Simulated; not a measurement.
# Timings for MgF2: PBE and r²SCAN

The system is a crystal of composition MgF2. A relaxation of cell and atoms at the r²SCAN level (3 atoms, 8×8×8 k mesh) took 74 s, on 1 thread of an Arm Neoverse V1. Every run below took under five minutes.

Starting cell: 3 atoms, space group I4/mmm, edges of 4.195 Å, angles of 138.6°, 138.6° and 59.9°, 10.64 Å³ per atom. Relaxations of cell and atoms, computed with an electronic-structure code. Settings: an 8×8×8 k mesh; no spin polarisation. Each one ran with 1 thread of an Arm Neoverse V1.

| Method | Basis | Relaxed volume (Å³/atom) | Gap (eV) | Wall time |
| --- | --- | --- | --- | --- |
| PBE | PAW, 420 eV | 11.93 | 5.39 | 50 s |
| r²SCAN | PAW, 500 eV | 10.48 | 6.57 | 74 s |

No cost ratio is given, since the runs differ in settings.

The r²SCAN run was launched with `dft run input.yaml --threads 1 --pin off --max-ram 3072MiB --backend cpu --events-out ev --progress --plain --runs-dir out`.

Each time is the wall time of a single run on a shared host, where other jobs can slow it. The program was a development build of December 2026, and later builds may differ in speed. Gaps are read on the k mesh, which can miss the band edges. Results belong to these settings; their convergence is not shown here.
